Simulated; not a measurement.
# How long does PBE0 take for C9H13BFO4?

C9H13BFO4 has 28 atoms, and is taken here as neutral and with spin multiplicity 2. A run at the PBE0-D4/def2-SVP level (275 basis functions) took 25 s, on 4 threads of an Arm Neoverse V1, building on an earlier run. Every run below took under a minute.

Neighbour distances include: C–F 1.34 Å, C–O 1.30 to 1.41 Å, B–O 1.44 to 1.60 Å, C–C 1.39 to 1.44 Å. Single points, computed with an electronic-structure code. Settings: def2-SVP (275 functions); unrestricted; no search from other starts; started from an earlier run. Each one ran with 4 threads of an Arm Neoverse V1.
- PBE-D4: 14 s; energy −774.99430 hartree
- PBE0-D4: 25 s; energy −775.02199 hartree

No ratio is drawn from the two times, because of a start from an earlier run.

The PBE0-D4 run was launched with `dft run in.yaml --threads 4 --pin off --events-out ev --progress --plain --max-ram 6963MiB`.

Each time is the wall time of a single run on a shared host, where other jobs can slow it. The times of the program are those of a development build of December 2026. Results belong to these settings; their convergence is not shown here.
